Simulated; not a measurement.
# Sc5Te: results and run times by method

The system is a crystal of composition Sc5Te. A run at the r²SCAN level (6 atoms, 10×10×4 k mesh) needed 59 s, on 4 threads of an Arm Neoverse V2. Every run below took under five minutes.

Cell: 6 atoms, space group P4/mmm, edges of 3.787, 3.787 and 10.042 Å, angles of 90°, 24.00 Å³ per atom. Single points with forces, stress and populations, computed with an electronic-structure code.

| Method | Basis | k mesh | Gap (eV) | Pressure (GPa) | Largest force (eV/Å) | Net moment (μB) | Wall time | Hardware | Notes |
| --- | --- | --- | --- | --- | --- | --- | --- | --- | --- |
| PBE | PAW, 420 eV | 4×4×2 | none | −0.1 | 0.061 | 1.34 | 7.2 s | 4 threads, Arm Neoverse V2 | spin-polarised |
| PBEsol | PAW, 420 eV | 10×10×4 | none | −2.6 | 0.065 | – | 2.1 min | 1 thread, Arm Neoverse V1 | no spin polarisation; also bands on a path, DOS and Bader charges |
| r²SCAN | PAW, 500 eV | 10×10×4 | none | 0.0 | 0.072 | – | 59 s | 4 threads, Arm Neoverse V2 | no spin polarisation; also bands on a path, DOS, Bader charges and fields on a grid |

No ratio to PBE is drawn for r²SCAN, since the runs differ in settings.

The r²SCAN run was launched with `dft run input.yaml --threads 4 --pin off --max-ram 8192MiB --backend cpu --events-out ev --progress --plain --runs-dir out`.

Times are wall-clock times, each measured once on a shared host, where other jobs can slow it. The program was a development build of December 2026, and later builds may differ in speed. Results belong to these settings; their convergence is not shown here.
